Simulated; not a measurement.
# How long does r²SCAN take for CH3STe?

CH3STe (SMILES C1S[TeH+]1) has 6 atoms, and is taken here with a charge of +1 and with spin multiplicity 1. A run at the r²SCAN-D4/def2-SVP level (73 basis functions) needed 0.92 s, on 2 threads of an Arm Neoverse V2.

Neighbour distances include: Te–S 2.35 Å, C–Te 2.16 Å, C–S 1.81 Å, Te–H 1.65 Å. Single points, computed with an electronic-structure code. Each one ran with 2 threads of an Arm Neoverse V2.

| Method | Basis | Energy (hartree) | Wall time | Notes |
| --- | --- | --- | --- | --- |
| r²SCAN-D4 | def2-SVP (73 functions) | −705.69677 | 0.92 s | no search from other starts; core potential |
| HF | STO-3G (44 functions) | −6979.22685 | 0.22 s |  |

No cost ratio is given, since the runs differ in settings.

The r²SCAN-D4/def2-SVP run was launched with `dft run input.yaml --threads 2 --pin off --max-ram 4350MiB --events-out events.jsonl --progress --plain --runs-dir runs`.

Each time is the wall time of a single run on a shared host, where other jobs can slow it. The times of the program are those of a development build of December 2026. Unless noted, its times include a search for a lower state from other starts. The results hold for the settings shown, and need not be converged.
